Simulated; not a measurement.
# C2H2F3: results and run times by method

C2H2F3 (SMILES FC1[F+]C1F) has 7 atoms, and is taken here with a charge of +1 and with spin multiplicity 1. A geometry optimisation at the PBE0-D4/def2-SVP level (80 basis functions) took 74 s, on 1 thread of an Arm Neoverse V1.

Neighbour distances: C–F 1.27 to 1.53 Å, C–C 1.48 Å, C–H 1.10 Å. Single points, computed with an electronic-structure code. Hardware for each run: 1 thread of an Arm Neoverse N1.
- r²SCAN-D4 (def2-SVP, 80 functions; no search from other starts): 3.9 s; energy −376.06357 hartree, HOMO–LUMO gap 7.50 eV
- HF (STO-3G, 27 functions): 0.28 s; energy −369.76938 hartree

No cost ratio is given, since the runs differ in settings.

Neighbour distances at the start: C–F 1.27 to 1.53 Å, C–C 1.48 Å, C–H 1.10 Å. Geometry optimisation, run with an electronic-structure code. Settings: def2-SVP (80 functions). PBE0-D4 took 74 s on 1 thread of an Arm Neoverse V1. Result: energy −375.86822 hartree.

The PBE0-D4/def2-SVP run was launched with `dft run input.yaml --threads 1 --pin off --max-ram 2048MiB --backend cpu --events-out ev --progress --plain --runs-dir out`.

Times are wall-clock times, each measured once on a host shared with other jobs, which makes it rough. The program was a development build of December 2026, and later builds may differ in speed. Unless noted, its times include a search for a lower state from other starts. The results hold for the settings shown, and need not be converged.
